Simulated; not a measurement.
# InBSi2H3F at 2 levels of theory: results, times and hardware

InBSi2H3F has 8 atoms, and is taken here as neutral and with spin multiplicity 1. A run at the r²SCAN-D4/def2-SVP level (105 basis functions) finished in 2.7 s, on 2 threads of an Intel Xeon Platinum 8375C (Ice Lake). Every run below took under ten seconds.

Neighbour distances: In–Si 2.89 to 2.91 Å, Si–F 1.97 Å, B–Si 1.97 to 2.01 Å, B–H 1.19 Å. No bond of normal length joins InBSi2H2F and H, which come within 2.35 Å. Single points, run with an electronic-structure code. Each one ran with 2 threads of an Intel Xeon Platinum 8375C (Ice Lake).

| Method | Basis | Energy (hartree) | HOMO–LUMO gap (eV) | Wall time | Notes |
| --- | --- | --- | --- | --- | --- |
| r²SCAN-D4 | def2-SVP (105 functions) | −895.21429 | 1.37 | 2.7 s | no search from other starts; core potential |
| HF | STO-3G (58 functions) | −6377.97716 | – | 1.7 s |  |

No ratio is drawn from the two times, since the runs differ in settings.

The r²SCAN-D4/def2-SVP run was launched with `dft run input.yaml --threads 2 --pin off --max-ram 4350MiB --events-out events.jsonl --progress --plain --runs-dir runs`.

Each time is the wall time of a single run on a shared host, where other jobs can slow it. The times of the program are those of a development build of December 2026. Unless noted, its times include a search for a lower state from other starts. The results hold for the settings shown, and need not be converged.
